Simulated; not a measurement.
The cost of calculations on C4H8F2O

C4H8F2O (SMILES CCOC(F)CF) has 15 atoms, and is taken here as neutral and with spin multiplicity 1. A run at the r²SCAN-D4/def2-SVP level (138 basis functions) needed 1.1 s, on 4 threads of an Intel Xeon Platinum 8375C (Ice Lake). Every run below took under ten seconds.

Neighbour distances: C–F 1.37 to 1.39 Å, C–O 1.37 to 1.43 Å, C–C 1.52 to 1.53 Å, C–H 1.09 to 1.11 Å. Single points, run with an electronic-structure code. Each one ran with 4 threads of an Intel Xeon Platinum 8375C (Ice Lake).

Method     Basis                     Energy (hartree)  Wall time  Notes
r²SCAN-D4  def2-SVP (138 functions)  −431.58435        1.1 s      no search from other starts
HF         STO-3G (43 functions)     −424.19571        0.18 s

No cost ratio is given, since the runs differ in settings.

The r²SCAN-D4/def2-SVP run was launched with:
    dft run input.yaml --threads 4 --pin off --max-ram 7830MiB --events-out events.jsonl --progress --plain --runs-dir runs

Each time is the wall time of a single run on a host shared with other jobs, which makes it rough. The program was a development build of December 2026, and later builds may differ in speed. Unless noted, its times include a search for a lower state from other starts. The results hold for the settings shown, and need not be converged.
